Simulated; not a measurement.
The cost of calculations on W4Si2

W4Si2 has 6 atoms, and is taken here as neutral and with spin multiplicity 1. A run at the CCSD(T)/def2-SVP level (164 basis functions) took 3.8 min, on 4 threads of an Arm Neoverse V1, building on an earlier run.

Neighbour distances: W–W 2.34 to 3.03 Å, W–Si 2.42 to 2.59 Å. Single points, run with an electronic-structure code. Settings: no search from other starts; core potential; started from an earlier run. Hardware for each run: 4 threads of an Arm Neoverse V1.

Method     Basis                      Energy (hartree)  Correlation energy (hartree)  HOMO–LUMO gap (eV)  Dipole (D)  Wall time  Notes
PBE-D4     def2-TZVP (234 functions)  −847.27315        –                             0.06                –           7.0 s
revPBE-D4  def2-TZVP (234 functions)  −847.57374        –                             0.12                –           7.5 s
B97M-V     def2-TZVP (234 functions)  −847.13733        –                             0.07                –           40 s
r²SCAN-D4  def2-TZVP (234 functions)  −847.41921        –                             0.38                3.49        16 s       also forces
PBE0-D4    def2-TZVP (234 functions)  −847.04166        –                             1.58                –           14 s
MP2        def2-TZVP (234 functions)  −845.36505        −2.26645                      –                   –           30 s       10 frozen orbitals
RPA@PBE    def2-TZVP (234 functions)  −845.61268        −2.64169                      –                   –           35 s       10 frozen orbitals
CCSD(T)    def2-SVP (164 functions)   −844.55371        −1.73538                      –                   –           3.8 min    10 frozen orbitals

No ratio to PBE-D4/def2-TZVP is drawn for the higher levels, because of different settings or a start from an earlier run. The T1 diagnostic reaches 0.075, so coupled cluster is less dependable here than usual.

The CCSD(T)/def2-SVP run was launched with:
    dft run in.yaml --threads 4 --pin off --events-out ev --progress --plain --max-ram 4787MiB

Times are wall-clock times, each measured once on a host shared with other jobs, which makes it rough. The times of the program are those of a development build of December 2026. The results hold for the settings shown, and need not be converged.
